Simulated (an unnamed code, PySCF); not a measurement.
# Timings for C4H6FN3: r²SCAN and more

C4H6FN3 (SMILES CCn1ncc(F)n1) has 14 atoms, and is taken here as neutral and with spin multiplicity 1. An NMR calculation at the PBE0/pcSseg-1 level (166 basis functions) finished in PySCF, on 1 thread of an Arm Neoverse V1.

Neighbour distances include: C–F 1.32 Å, N–N 1.31 Å, C–N 1.32 to 1.44 Å, C–C 1.40 to 1.53 Å. Single points, run with the unnamed code. Hardware for each run: 4 threads of an Arm Neoverse V2.

| Method | Basis | Energy (hartree) | Wall time | Notes |
| --- | --- | --- | --- | --- |
| r²SCAN-D4 | def2-SVP (142 functions) | −419.56362 | 1.9 s | no search from other starts |
| HF | STO-3G (46 functions) | −412.33768 | 0.18 s |  |

No cost ratio is given, since the runs differ in settings.

Neighbour distances include: C–F 1.32 Å, N–N 1.31 Å, C–N 1.32 to 1.44 Å, C–C 1.40 to 1.53 Å. NMR calculation with field gradients, computed with PySCF 2.14.0 (with in-house routines). Settings: pcSseg-1 (166 functions); density fitting; PBE0 on 1 thread of an Arm Neoverse V1. Result: mean C shielding 95.3 ppm, mean H shielding 28.32 ppm, HOMO–LUMO gap 7.33 eV.

The r²SCAN-D4/def2-SVP run was launched with `dft run input.yaml --threads 4 --pin off --max-ram 7830MiB --events-out events.jsonl --progress --plain --runs-dir runs`.

Each time is the wall time of a single run on a host shared with other jobs, which makes it rough. The unnamed code was a development build of December 2026, and later builds may differ in speed. Unless noted, its times include a search for a lower state from other starts. The results hold for the settings shown, and need not be converged.
